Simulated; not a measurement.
What LDA and CCSD(T) cost for C14H12

C14H12 (SMILES C(=Cc1ccccc1)c1ccccc1) has 26 atoms, and is taken here as neutral and with spin multiplicity 1. A run at the CCSD(T)/def2-TZVPP level (602 basis functions) finished in 5.3 min, on one NVIDIA H100 GPU and 4 threads of an AMD EPYC 7R13 (Zen 3).

Neighbour distances: C–C 1.34 to 1.46 Å, C–H 1.08 to 1.09 Å. Single points, computed with an electronic-structure code. Hardware for each run: one NVIDIA H100 GPU and 4 threads of an AMD EPYC 7R13 (Zen 3).

Method     Basis                        Energy (hartree)  Correlation energy (hartree)  HOMO–LUMO gap (eV)  Wall time  Notes
LDA        def2-TZVPP (602 functions)   −535.91427        –                             2.82                4.2 s
revPBE-D4  def2-TZVPP (602 functions)   −540.84433        –                             2.86                4.0 s
B97M-V     def2-TZVPP (602 functions)   −540.94519        –                             3.11                6.5 s
r²SCAN-D4  def2-TZVPP (602 functions)   −540.59270        –                             3.07                4.7 s      also forces
HSE06-D4   def2-TZVPP (602 functions)   −540.23935        –                             3.71                3.7 s
PBE0-D4    def2-TZVPP (602 functions)   −540.27172        –                             4.43                2.6 s
ωB97X-V    def2-TZVPP (602 functions)   −540.74146        –                             8.31                4.6 s
B2PLYP     def2-TZVPP (602 functions)   −540.41924        –                             –                   4.5 s      14 frozen orbitals
MP2        def2-QZVPP (1158 functions)  −539.68467        −2.33628                      –                   19 s       14 frozen orbitals
RPA@PBE    def2-TZVPP (602 functions)   −540.68363        −3.47628                      –                   6.5 s      14 frozen orbitals
CCSD(T)    def2-TZVPP (602 functions)   −539.69193        −2.36549                      –                   5.3 min    14 frozen orbitals

No ratio to LDA/def2-TZVPP is drawn for the higher levels, because of different settings or a GPU on a shared host.

The CCSD(T)/def2-TZVPP run was launched with:
    dft run in.yaml --threads 4 --pin off --events-out ev --progress --plain --max-ram 46080MiB --backend cuda --devices 0, --max-vram 37GiB

Times are wall-clock times, each measured once on a host shared with other jobs, which makes it rough. Other jobs may have used the GPU too. The times of the program are those of a development build of December 2026. Unless noted, its times include a search for a lower state from other starts. Results belong to these settings; their convergence is not shown here.
